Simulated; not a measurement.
FeSnTe3 at 2 levels of theory: results, times and hardware

The system is a crystal of composition FeSnTe3. A run at the r²SCAN level (5 atoms, 6×6×6 k mesh) took 4.6 min, on 1 thread of an Intel Xeon Platinum 8375C (Ice Lake).

Starting cell: 5 atoms, space group R32, edges of 5.230 Å, angles of 85.3°, 28.34 Å³ per atom. Relaxation of cell and atoms, run with an electronic-structure code. Further output: populations. Settings: plane waves to 420 eV with PAW; a 6×6×6 k mesh; spin-polarised. PBE took 2.6 min on 1 thread of an Intel Xeon Platinum 8375C (Ice Lake). Result: relaxed volume 28.32 Å³/atom, no gap, net moment 2.69 μB.

Another cell: 5 atoms, space group R32, edges of 5.228 Å, angles of 85.4°, 28.32 Å³ per atom. Single point with forces, stress and populations, run with an electronic-structure code. Settings: plane waves to 500 eV with PAW; a 6×6×6 k mesh; spin-polarised. r²SCAN took 4.6 min on 1 thread of an Intel Xeon Platinum 8375C (Ice Lake). Result: no gap, pressure 1.3 GPa, largest force 0.074 eV/Å, net moment 3.49 μB.

The r²SCAN run was launched with:
    dft run input.yaml --threads 1 --pin off --max-ram 2560MiB --backend cpu --events-out ev --progress --plain --runs-dir out

Each time is the wall time of a single run on a shared host, where other jobs can slow it. The program was a development build of December 2026, and later builds may differ in speed. With spin, its times can include a search for a lower state. Some runs may not have reached the lowest state. The results hold for the settings shown, and need not be converged.
